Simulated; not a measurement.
# How long does r²SCAN take for Si3PH5?

Si3PH5 has 9 atoms, and is taken here as neutral and with spin multiplicity 1. A run at the r²SCAN-D4/def2-SVP level (97 basis functions) finished in 2.0 s, on 2 threads of an Arm Neoverse V1. Every run below took under ten seconds.

Neighbour distances: Si–P 2.19 Å, Si–Si 2.35 Å, Si–H 1.46 to 1.49 Å. Single points, run with an electronic-structure code. Each run used 2 threads of an Arm Neoverse V1.

| Method | Basis | Energy (hartree) | Wall time | Notes |
| --- | --- | --- | --- | --- |
| r²SCAN-D4 | def2-SVP (97 functions) | −1212.32761 | 2.0 s | no search from other starts |
| HF | STO-3G (41 functions) | −1196.55185 | 0.18 s |  |

No ratio is drawn from the two times, since the runs differ in settings.

The r²SCAN-D4/def2-SVP run was launched with `dft run input.yaml --threads 2 --pin off --max-ram 4350MiB --events-out events.jsonl --progress --plain --runs-dir runs`.

Each time is the wall time of a single run on a host shared with other jobs, which makes it rough. The program was a development build of December 2026, and later builds may differ in speed. Unless noted, its times include a search for a lower state from other starts. The results hold for the settings shown, and need not be converged.
